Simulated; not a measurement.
# What HF and r²SCAN cost for InSi2H4

InSi2H4 (SMILES [SiH2]1[SiH2][In]1) has 7 atoms, and is taken here as neutral and with spin multiplicity 2. A run at the r²SCAN-D4/def2-SVP level (82 basis functions) finished in 2.3 s, on 1 thread of an AMD EPYC 9R45 (Zen 5). Every run below took under ten seconds.

Neighbour distances: In–Si 2.77 Å, Si–Si 2.53 Å, Si–H 1.48 to 1.50 Å. Single points, computed with an electronic-structure code. Settings: unrestricted. Hardware for each run: 1 thread of an AMD EPYC 9R45 (Zen 5).

| Method | Basis | Energy (hartree) | Wall time | Notes |
| --- | --- | --- | --- | --- |
| r²SCAN-D4 | def2-SVP (82 functions) | −771.29678 | 2.3 s | no search from other starts; core potential |
| HF | STO-3G (49 functions) | −6256.28239 | 1.3 s |  |

No ratio is drawn from the two times, since the runs differ in settings.

The r²SCAN-D4/def2-SVP run was launched with `dft run input.yaml --threads 1 --pin off --max-ram 2610MiB --events-out events.jsonl --progress --plain --runs-dir runs`.

Each time is the wall time of a single run on a host shared with other jobs, which makes it rough. The program was a development build of December 2026, and later builds may differ in speed. Unless noted, its times include a search for a lower state from other starts. The results hold for the settings shown, and need not be converged.
